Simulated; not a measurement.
What PBE and RPA@PBE cost for CH6CuNSe

CH6CuNSe has 10 atoms, and is taken here as neutral and with spin multiplicity 3, which need not be its ground state. A run at the RPA@PBE/def2-TZVP level (191 basis functions) needed 10 s, on 4 threads of an Arm Neoverse V1, building on an earlier run. Every run below took under a minute.

Neighbour distances include: Cu–Se 2.40 Å, C–Se 1.97 Å, Cu–N 2.06 Å, N–H 1.03 Å. Single points, run with an electronic-structure code. Settings: unrestricted; no search from other starts. Hardware for each run: 4 threads of an Arm Neoverse V1.

Method     Basis                      Energy (hartree)  Correlation energy (hartree)  Wall time  Notes
LDA        def2-TZVP (191 functions)  −4131.52362       –                             2.5 s      started from an earlier run
PBE-D4     def2-TZVP (191 functions)  −4137.83877       –                             5.5 s      started from an earlier run
B97M-V     def2-TZVP (191 functions)  −4137.76501       –                             25 s       started from an earlier run
r²SCAN-D4  def2-TZVP (191 functions)  −4138.48208       –                             13 s       started from an earlier run
HF         STO-3G (52 functions)      −4088.66653       –                             2.4 s
HSE06-D4   def2-TZVP (191 functions)  −4137.90752       –                             11 s       started from an earlier run
PBE0-D4    def2-TZVP (191 functions)  −4137.91317       –                             10 s       started from an earlier run
ωB97X-V    def2-TZVP (191 functions)  −4138.12606       –                             55 s       started from an earlier run
RPA@PBE    def2-TZVP (191 functions)  −4136.10611       −1.62117                      10 s       20 frozen orbitals; started from an earlier run

No ratio to PBE-D4/def2-TZVP is drawn for the higher levels, because of a start from an earlier run. ⟨S²⟩ of the unrestricted determinant reaches 3.00, against 2.00 for a pure spin state.

The RPA@PBE/def2-TZVP run was launched with:
    dft run in.yaml --threads 4 --pin off --events-out ev --progress --plain --max-ram 3916MiB

Each time is the wall time of a single run on a shared host, where other jobs can slow it. The times of the program are those of a development build of December 2026. Results belong to these settings; their convergence is not shown here.
